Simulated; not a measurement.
# Timings for GaAlSi2H3Cl: HF and r²SCAN

GaAlSi2H3Cl has 8 atoms, and is taken here as neutral and with spin multiplicity 1. A run at the r²SCAN-D4/def2-SVP level (119 basis functions) finished in 3.6 s, on 2 threads of an Intel Xeon Platinum 8259CL (Cascade Lake). Every run below took under ten seconds.

Neighbour distances include: Ga–Cl 2.52 Å, Ga–Si 2.78 Å, Al–Cl 2.20 Å, Si–Si 2.28 Å. Single points, computed with an electronic-structure code. Hardware for each run: 2 threads of an Intel Xeon Platinum 8259CL (Cascade Lake).

| Method | Basis | Energy (hartree) | HOMO–LUMO gap (eV) | Wall time | Notes |
| --- | --- | --- | --- | --- | --- |
| r²SCAN-D4 | def2-SVP (119 functions) | −3207.49356 | 1.57 | 3.6 s | no search from other starts |
| HF | STO-3G (57 functions) | −3167.27728 | – | 6.9 s |  |

No cost ratio is given, since the runs differ in settings.

The r²SCAN-D4/def2-SVP run was launched with `dft run input.yaml --threads 2 --pin off --max-ram 4350MiB --events-out events.jsonl --progress --plain --runs-dir runs`.

Each time is the wall time of a single run on a host shared with other jobs, which makes it rough. The times of the program are those of a development build of December 2026. Unless noted, its times include a search for a lower state from other starts. The results hold for the settings shown, and need not be converged.
